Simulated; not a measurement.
# Timings for CoF2: PBE, CCSD(T) and more

CoF2 has 3 atoms, and is taken here with a charge of −1 and with spin multiplicity 1. A run at the CCSD(T)/def2-TZVPD level (128 basis functions) needed 1.9 min, on 4 threads of an Arm Neoverse V2, building on an earlier run. Every run below took under five minutes.

Neighbour distances: Co–F 1.72 Å. Single points, run with an electronic-structure code. Settings: def2-TZVPD (128 functions). Hardware for each run: 4 threads of an Arm Neoverse V2.

| Method | Energy (hartree) | Correlation energy (hartree) | HOMO–LUMO gap (eV) | Wall time | Notes |
| --- | --- | --- | --- | --- | --- |
| PBE-D4 | −1582.20405 | – | – | 3.6 s | no search from other starts; started from an earlier run |
| r²SCAN-D4 | −1582.50778 | – | – | 4.5 s | no search from other starts; started from an earlier run |
| PBE0-D4 | −1582.17419 | – | 3.19 | 7.0 s |  |
| CCSD(T) | −1581.43322 | −1.13774 | – | 1.9 min | 7 frozen orbitals; no search from other starts; started from an earlier run |

No ratio to PBE-D4 is drawn for r²SCAN-D4, PBE0-D4 or CCSD(T), because of different settings or a start from an earlier run. The highest filled level lies above zero in at least one run, where the extra charge is then held only by the finite basis.

The CCSD(T) run was launched with `dft run in.yaml --threads 4 --pin off --events-out ev --progress --plain --max-ram 3916MiB`.

Each time is the wall time of a single run on a shared host, where other jobs can slow it. The times of the program are those of a development build of December 2026. Unless noted, its times include a search for a lower state from other starts. The results hold for the settings shown, and need not be converged.
